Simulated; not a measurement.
# What PBE and r²SCAN cost for Be17Nb2

The system is a crystal of composition Be17Nb2. A relaxation of cell and atoms at the r²SCAN level (19 atoms, 6×6×6 k mesh) took 45 s, on 4 threads of an Arm Neoverse V1.

Starting cell: 19 atoms, space group R-3m, edges of 5.567 Å, angles of 83.1°, 8.89 Å³ per atom. Relaxations of cell and atoms, run with an electronic-structure code. Settings: no spin polarisation.

| Method | Basis | k mesh | Relaxed volume (Å³/atom) | Gap (eV) | Wall time | Hardware |
| --- | --- | --- | --- | --- | --- | --- |
| PBE | PAW, 420 eV | 9×9×9 | 8.86 | none | 4.5 min | 1 thread, Arm Neoverse V2 |
| r²SCAN | PAW, 500 eV | 6×6×6 | 8.85 | none | 45 s | 4 threads, Arm Neoverse V1 |

No ratio is drawn from the two times, since the runs differ in hardware and settings.

The r²SCAN run was launched with `dft run input.yaml --threads 4 --pin off --max-ram 8192MiB --backend cpu --events-out ev --progress --plain --runs-dir out`.

Times are wall-clock times, each measured once on a shared host, where other jobs can slow it. The times of the program are those of a development build of December 2026. The results hold for the settings shown, and need not be converged.
